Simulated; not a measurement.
# C4H9FO2Si: results and run times by method

C4H9FO2Si (SMILES CC1O[SiH2]C(C)(F)O1) has 17 atoms, and is taken here as neutral and with spin multiplicity 1. A run at the r²SCAN-D4/def2-SVP level (161 basis functions) needed 2.2 s, on 4 threads of an Arm Neoverse V2. Every run below took under ten seconds.

Neighbour distances include: Si–O 1.63 Å, Si–C 1.93 Å, C–F 1.41 Å, C–O 1.39 to 1.41 Å. Single points, run with an electronic-structure code. Hardware for each run: 4 threads of an Arm Neoverse V2.
- r²SCAN-D4 (def2-SVP, 161 functions; no search from other starts): 2.2 s; energy −697.01833 hartree
- HF (STO-3G, 53 functions): 0.22 s; energy −686.24867 hartree

No ratio is drawn from the two times, since the runs differ in settings.

The r²SCAN-D4/def2-SVP run was launched with `dft run input.yaml --threads 4 --pin off --max-ram 7830MiB --events-out events.jsonl --progress --plain --runs-dir runs`.

Times are wall-clock times, each measured once on a shared host, where other jobs can slow it. The times of the program are those of a development build of December 2026. Unless noted, its times include a search for a lower state from other starts. The results hold for the settings shown, and need not be converged.
